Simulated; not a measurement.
# The cost of calculations on La35PO54

The system is a supercell of composition La35PO54 with a charge of +1 per cell. A run at the HSE06 level (90 atoms, 1×1×1 k mesh) needed 12 min, on 8 threads of an Intel Xeon Platinum 8375C (Ice Lake), building on an earlier run.

Cell: 90 atoms, edges of 11.822, 11.822 and 12.376 Å, angles of 90°, 90° and 120°, 16.64 Å³ per atom. Single points with forces, computed with an electronic-structure code. Settings: a 1×1×1 k mesh; spin-polarised; total moment held. Hardware for each run: 8 threads of an Intel Xeon Platinum 8375C (Ice Lake).

| Method | Basis | Gap (eV) | Largest force (eV/Å) | Net moment (μB) | Wall time | Notes |
| --- | --- | --- | --- | --- | --- | --- |
| PBE | PAW (an earlier set), 420 eV | 0.53 | 0.027 | 1.00 | 15 s | started from an earlier run |
| r²SCAN | PAW (an earlier set), 500 eV | 0.70 | 0.426 | 1.00 | 92 s |  |
| HSE06 | PAW (an earlier set), 420 eV | 1.19 | 0.515 | 1.00 | 12 min | started from an earlier run; also populations, field gradients and analysis of states |

No ratio to PBE is drawn for r²SCAN or HSE06, since the runs differ in settings. The gap is 0.66 eV wider with HSE06 than with PBE.

The HSE06 run was launched with `dft run input.yaml --threads 8 --pin off --max-ram 19783MiB --backend cpu --events-out ev --progress --plain --runs-dir out`.

Times are wall-clock times, each measured once on a host shared with other jobs, which makes it rough. The times of the program are those of a development build of December 2026. With spin, its times can include a search for a lower state. Gaps lie between the cell's highest filled and lowest empty level on the k mesh. The results hold for the settings shown, and need not be converged.
